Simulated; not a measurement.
YCCl: results and run times by method

The system is a crystal of composition YCCl. A relaxation of cell and atoms at the r²SCAN level (6 atoms, 12×12×4 k mesh) took 3.5 min, on 1 thread of an Arm Neoverse V2.

Starting cell: 6 atoms, space group C2/m, edges of 3.908, 3.908 and 9.618 Å, angles of 94.9°, 94.9° and 57.2°, 20.47 Å³ per atom. Relaxations of cell and atoms, run with an electronic-structure code. Settings: a 12×12×4 k mesh; no spin polarisation.

Method  Basis        Relaxed volume (Å³/atom)  Gap (eV)  Wall time  Hardware
PBE     PAW, 420 eV  21.91                     none      6.2 min    1 thread, Arm Neoverse V1
r²SCAN  PAW, 500 eV  20.54                     none      3.5 min    1 thread, Arm Neoverse V2

No cost ratio is given, since the runs differ in hardware and settings.

The r²SCAN run was launched with:
    dft run input.yaml --threads 1 --pin off --max-ram 2560MiB --backend cpu --events-out ev --progress --plain --runs-dir out

Times are wall-clock times, each measured once on a host shared with other jobs, which makes it rough. The program was a development build of December 2026, and later builds may differ in speed. Results belong to these settings; their convergence is not shown here.
